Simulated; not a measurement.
# Al4SbN3 at 2 levels of theory: results, times and hardware

The system is a crystal of composition Al4SbN3. A run at the r²SCAN level (8 atoms, 10×10×10 k mesh) took 46 s, on 4 threads of an Arm Neoverse V1. Every run below took under five minutes.

Cell: 8 atoms, space group R3m, edges of 14.154 Å, angles of 12.5°, 14.50 Å³ per atom. Single points with forces, stress and bands on a path, computed with an electronic-structure code. Settings: a 10×10×10 k mesh; no spin polarisation. Hardware for each run: 4 threads of an Arm Neoverse V1.

| Method | Basis | Gap (eV) | Pressure (GPa) | Largest force (eV/Å) | Wall time | Notes |
| --- | --- | --- | --- | --- | --- | --- |
| PBE | PAW, 420 eV | none | 2.7 | 0.274 | 16 s |  |
| r²SCAN | PAW, 500 eV | none | −0.1 | 0.145 | 46 s | also fields on a grid |

No ratio is drawn from the two times, since the runs differ in settings.

Starting cell: 8 atoms, space group R3m, edges of 13.864 Å, angles of 12.9°, 14.42 Å³ per atom. Relaxation of cell and atoms, run with an electronic-structure code. Further output: fields on a grid. Settings: plane waves to 500 eV with PAW; an 8×8×8 k mesh; no spin polarisation. r²SCAN took 2.1 min on 4 threads of an Arm Neoverse V1. Result: relaxed volume 14.50 Å³/atom, no gap.

The r²SCAN (single point) run was launched with `dft run input.yaml --threads 4 --pin off --max-ram 6451MiB --backend cpu --events-out ev --progress --plain --runs-dir out`.

Times are wall-clock times, each measured once on a shared host, where other jobs can slow it. The times of the program are those of a development build of December 2026. The results hold for the settings shown, and need not be converged.
